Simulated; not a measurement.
# B32P31F: results and run times by method

The system is a supercell of composition B32P31F with a charge of +2 per cell. A run at the HSE06 level (64 atoms, 1×1×1 shifted k mesh) took 1.8 min, on 7 threads of an Arm Neoverse V2. Every run below took under five minutes.

Cell: 64 atoms, edges of 9.040 Å, angles of 90°, 11.54 Å³ per atom. Single point with forces, populations and analysis of states, run with an electronic-structure code. Settings: plane waves to 420 eV with PAW; a 1×1×1 shifted k mesh; no spin polarisation; symmetry off. HSE06 took 1.8 min on 7 threads of an Arm Neoverse V2. Result: gap 1.50 eV, largest force 0.158 eV/Å.

Starting cell: 64 atoms, edges of 9.040 Å, angles of 90°, 11.54 Å³ per atom. Its atoms' positions may differ from those above. Relaxation of the atoms, computed with an electronic-structure code. Further output: populations. Settings: plane waves to 420 eV with PAW; a 1×1×1 shifted k mesh; no spin polarisation; symmetry off. PBEsol took 36 s on 7 threads of an Arm Neoverse V2. Result: gap 0.62 eV.

The HSE06 run was launched with `dft run in.yaml --threads 7 --pin off --max-ram 13300MiB --runs-dir r --events-out ev --progress --plain`.

Times are wall-clock times, each measured once on a shared host, where other jobs can slow it. The program was a development build of December 2026, and later builds may differ in speed. Gaps lie between the cell's highest filled and lowest empty level on the k mesh. The results hold for the settings shown, and need not be converged.
